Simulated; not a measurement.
NaCuSe: results and run times by method

The system is a crystal of composition NaCuSe. A relaxation of cell and atoms at the r²SCAN level (6 atoms, 10×10×6 k mesh) needed 3.6 min, on 1 thread of an Arm Neoverse V1. Every run below took under five minutes.

Starting cell: 6 atoms, space group P4/nmm, edges of 4.045, 4.045 and 6.805 Å, angles of 90°, 18.56 Å³ per atom. Relaxations of cell and atoms, computed with an electronic-structure code. Settings: a 10×10×6 k mesh; no spin polarisation.

Method  Basis        Relaxed volume (Å³/atom)  Gap (eV)  Wall time  Hardware
PBE     PAW, 420 eV  19.32                     none      2.7 min    1 thread, Arm Neoverse V2
r²SCAN  PAW, 500 eV  18.67                     0.58      3.6 min    1 thread, Arm Neoverse V1

No cost ratio is given, since the runs differ in hardware and settings.

The r²SCAN run was launched with:
    dft run input.yaml --threads 1 --pin off --max-ram 2560MiB --backend cpu --events-out ev --progress --plain --runs-dir out

Each time is the wall time of a single run on a host shared with other jobs, which makes it rough. The program was a development build of December 2026, and later builds may differ in speed. Gaps are read on the k mesh, which can miss the band edges. The results hold for the settings shown, and need not be converged.
